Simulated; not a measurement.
How long does CCSD(T) take for As2Te?

As2Te has 3 atoms, and is taken here with a charge of +1 and with spin multiplicity 4, which need not be its ground state. A run at the CCSD(T)/def2-SVP level (90 basis functions) finished in 14 s, on 2 threads of an Arm Neoverse V1, building on an earlier run. Every run below took under a minute.

Neighbour distances: As–Te 2.55 to 2.56 Å, As–As 2.70 Å. Single points, run with an electronic-structure code. Settings: unrestricted; no search from other starts; core potential; started from an earlier run. Hardware for each run: 2 threads of an Arm Neoverse V1.

Method      Basis                      Energy (hartree)  Correlation energy (hartree)  Wall time  Notes
PBE-D4      def2-TZVP (146 functions)  −4738.81354       –                             4.9 s
r²SCAN-D4   def2-TZVP (146 functions)  −4739.56150       –                             15 s
HF          def2-TZVP (146 functions)  −4735.14719       –                             5.5 s
LC-ωPBE     def2-TZVP (146 functions)  −4738.86931       –                             15 s
PBE0-D4     def2-TZVP (146 functions)  −4738.94789       –                             12 s
r²SCANh-D4  def2-TZVP (146 functions)  −4739.53780       –                             17 s
MP2         def2-TZVP (146 functions)  −4736.04276       −0.89556                      7.0 s      22 frozen orbitals
RPA@PBE     def2-TZVP (146 functions)  −4736.33928       −1.25127                      8.0 s      22 frozen orbitals
CCSD(T)     def2-SVP (90 functions)    −4735.11565       −0.54452                      14 s       22 frozen orbitals

No ratio to PBE-D4/def2-TZVP is drawn for the higher levels, because of different settings or a start from an earlier run.

The CCSD(T)/def2-SVP run was launched with:
    dft run in.yaml --threads 2 --pin off --events-out ev --progress --plain --max-ram 4352MiB

Each time is the wall time of a single run on a shared host, where other jobs can slow it. The program was a development build of December 2026, and later builds may differ in speed. The results hold for the settings shown, and need not be converged.
